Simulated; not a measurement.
# C2H3BClGaO at 2 levels of theory: results, times and hardware

C2H3BClGaO (SMILES OC1=[C]([GaH2])B1Cl) has 9 atoms, and is taken here as neutral and with spin multiplicity 3, which need not be its ground state. A run at the LC-ωPBE/aug-cc-pVTZ level (362 basis functions) took 19 s, on one NVIDIA H100 GPU and 2 threads of an AMD EPYC 7R13 (Zen 3).

Neighbour distances include: Ga–C 2.08 Å, B–Cl 1.93 Å, C–O 1.27 Å, C–C 1.44 Å. The geometry need not be a minimum. Single point with forces, computed with an electronic-structure code. Settings: aug-cc-pVTZ (362 functions); unrestricted. LC-ωPBE took 19 s on one NVIDIA H100 GPU and 2 threads of an AMD EPYC 7R13 (Zen 3). Result: energy −2562.52755 hartree, dipole 4.30 D.

Another geometry was used too. Neighbour distances include: Ga–C 1.99 Å, B–Cl 1.87 Å, C–O 1.51 Å, C–C 1.16 Å. The geometry need not be a minimum. Single point with forces, computed with an electronic-structure code. Settings: cc-pVDZ (116 functions); unrestricted. B97 took 27 s on 2 threads of an AMD EPYC 7R13 (Zen 3). Result: energy −2562.61448 hartree, dipole 2.18 D.

The LC-ωPBE/aug-cc-pVTZ run was launched with `dft run in.yaml --threads 2 --pin off --events-out ev --progress --plain --max-ram 22528MiB --backend cuda --devices 0, --max-vram 18GiB`.

Times are wall-clock times, each measured once on a host shared with other jobs, which makes it rough. Other jobs may have used the GPU too. The program was a development build of December 2026, and later builds may differ in speed. Unless noted, its times include a search for a lower state from other starts. The results hold for the settings shown, and need not be converged.
